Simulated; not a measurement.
# MgAl31O48: results and run times by method

The system is a supercell of composition MgAl31O48. A run at the r²SCAN level (80 atoms, 1×1×1 k mesh) took 3.5 s, on one NVIDIA H100 GPU and 4 threads of an AMD EPYC 7R13 (Zen 3). Every run below took under ten seconds.

Cell: 80 atoms, edges of 10.361 Å, angles of 55.3°, 8.76 Å³ per atom. Single points with forces, run with an electronic-structure code. Settings: a 1×1×1 k mesh; spin-polarised; total moment held. Each one ran with one NVIDIA H100 GPU and 4 threads of an AMD EPYC 7R13 (Zen 3).

| Method | Basis | Gap (eV) | Largest force (eV/Å) | Net moment (μB) | Wall time | Notes |
| --- | --- | --- | --- | --- | --- | --- |
| PBE | PAW (an earlier set), 420 eV | 0.05 | 0.019 | 1.00 | 1.9 s | started from an earlier run |
| r²SCAN | PAW (an earlier set), 500 eV | 0.08 | 0.086 | 1.00 | 3.5 s |  |

No cost ratio is given, since the runs differ in settings.

Each time is the wall time of a single run on a shared host, where other jobs can slow it. Other jobs may have used the GPU too. The program was a development build of December 2026, and later builds may differ in speed. With spin, its times can include a search for a lower state. Gaps lie between the cell's highest filled and lowest empty level on the k mesh. The 1×1×1 mesh is coarse, and a denser one would cost more. The results hold for the settings shown, and need not be converged.
